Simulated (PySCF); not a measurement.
The cost of calculations on CNdO3

CNdO3 has 5 atoms, and is taken here with a charge of +1 and with spin multiplicity 1. A run at the r²SCAN level (89 basis functions) took 5.6 s in PySCF, on 2 threads of an Arm Neoverse V1, building on an earlier run.

Neighbour distances: Nd–O 2.06 Å, Nd–C 2.58 Å, C–O 1.17 to 1.38 Å. Single points with forces, computed with PySCF 2.14.0. Settings: Nd lcecp-1-SVP with ECP49, O def2-SVP, C def2-SVP (89 functions); density fitting; 3 f electrons in the core, outside the multiplicity; started from an earlier run. Each run used 2 threads of an Arm Neoverse V1.

Method  Energy (hartree)  HOMO–LUMO gap (eV)  Wall time
BP86    −297.41799        2.56                4.5 s
r²SCAN  −297.23485        3.10                5.6 s

No cost ratio is given, because of a start from an earlier run.

The r²SCAN run was launched with:
    OMP_NUM_THREADS=2 python run.py

Times are wall-clock times, each measured once on a shared host, where other jobs can slow it. The results hold for the settings shown, and need not be converged.
